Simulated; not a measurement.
# CH6CdSi: results and run times by method

CH6CdSi has 9 atoms, and is taken here with a charge of −1 and with spin multiplicity 2. A run at the PBE0-D4/def2-TZVPD level (174 basis functions) took 13 s, on 4 threads of an Arm Neoverse V2, building on an earlier run. Every run below took under a minute.

Neighbour distances: Cd–Si 2.50 Å, Cd–C 2.13 Å, Si–H 1.49 Å, C–H 1.09 Å. Single points, run with an electronic-structure code. Settings: def2-TZVPD (174 functions); unrestricted; no search from other starts; core potential; started from an earlier run. Each run used 4 threads of an Arm Neoverse V2.

| Method | Energy (hartree) | Wall time |
| --- | --- | --- |
| PBE-D4 | −498.75657 | 7.0 s |
| r²SCAN-D4 | −498.96725 | 21 s |
| PBE0-D4 | −498.78346 | 13 s |

No ratio to PBE-D4 is drawn for r²SCAN-D4 or PBE0-D4, because of a start from an earlier run. The highest filled level lies above zero in at least one run, where the extra charge is then held only by the finite basis.

The PBE0-D4 run was launched with `dft run in.yaml --threads 4 --pin off --events-out ev --progress --plain --max-ram 3916MiB`.

Each time is the wall time of a single run on a host shared with other jobs, which makes it rough. The program was a development build of December 2026, and later builds may differ in speed. The results hold for the settings shown, and need not be converged.
